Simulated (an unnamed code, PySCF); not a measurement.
# What r²SCAN and CCSD(T) cost for C3H9AlClN

C3H9AlClN (SMILES C[CH2][Al]([Cl])[NH]C) has 15 atoms, and is taken here as neutral and with spin multiplicity 1. A run at the CCSD(T)/def2-SVP level (137 basis functions) took 4.8 s in the unnamed code, on 4 threads of an AMD EPYC 9R45 (Zen 5).

Neighbour distances include: Al–Cl 2.12 Å, Al–N 1.77 Å, Al–C 1.95 Å, C–N 1.45 Å. Single points, computed with the unnamed code. Each one ran with 4 threads of an AMD EPYC 9R45 (Zen 5).
- MP2 (def2-TZVPP, 334 functions; 14 frozen orbitals): 2.4 s; energy −875.91909 hartree, correlation energy −1.00640 hartree
- CCSD(T) (def2-SVP, 137 functions; 14 frozen orbitals): 4.8 s; energy −875.36610 hartree, correlation energy −0.88877 hartree

No cost ratio is given, since the runs differ in settings.

Another geometry was used too. Neighbour distances include: Al–Cl 2.03 Å, Al–N 1.79 Å, Al–C 2.01 Å, C–N 1.46 Å. NMR calculation with field gradients, computed with PySCF 2.14.0 (with in-house routines). Settings: pcSseg-1 (161 functions); density fitting; PBE0. Result: mean C shielding 171.2 ppm, mean H shielding 30.04 ppm, HOMO–LUMO gap 6.77 eV.

Neighbour distances include: Al–Cl 2.03 Å, Al–N 1.79 Å, Al–C 2.01 Å, C–N 1.46 Å. Single point, computed with the unnamed code. Settings: def2-SVP (137 functions); no search from other starts. r²SCAN-D4 took 0.62 s on 4 threads of an AMD EPYC 9R45 (Zen 5). Result: energy −876.71231 hartree.

The CCSD(T)/def2-SVP run was launched with `dft run input.yaml --threads 4 --pin off --max-ram 7830MiB --events-out events.jsonl --progress --plain --runs-dir runs`.

Each time is the wall time of a single run on a host shared with other jobs, which makes it rough. The times of the unnamed code are those of a development build of December 2026. Unless noted, its times include a search for a lower state from other starts. The results hold for the settings shown, and need not be converged.
